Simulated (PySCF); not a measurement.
# How long does PBE0 take for C5H7NS2?

C5H7NS2 (SMILES N#CC1CCSCS1) has 15 atoms, and is taken here as neutral and with spin multiplicity 1. A TDDFT calculation at the PBE0/def2-SVPD level (230 basis functions) finished in 36 s in PySCF, on 1 thread of an Arm Neoverse V1. Every run below took under five minutes.

Neighbour distances: C–S 1.81 to 1.85 Å, C–N 1.14 Å, C–C 1.44 to 1.53 Å, C–H 1.09 Å. TDDFT calculations with polarisability, run with PySCF 2.14.0 (with in-house routines). Settings: density fitting. Each run used 1 thread of an Arm Neoverse V1.

| Method | Basis | Lowest singlet excitation (eV) | HOMO–LUMO gap (eV) | Wall time | Notes |
| --- | --- | --- | --- | --- | --- |
| HCTH407 | ANO-RCC-VDZP (155 functions) | 4.24 | 4.11 | 1.8 min | 6 singlets and 5 triplets; also fields on a grid |
| PBE0 | def2-SVPD (230 functions) | 4.90 | 6.19 | 36 s | 6 singlets and 2 triplets |

No cost ratio is given, since the runs differ in settings.

Each time is the wall time of a single run on a host shared with other jobs, which makes it rough. Results belong to these settings; their convergence is not shown here.
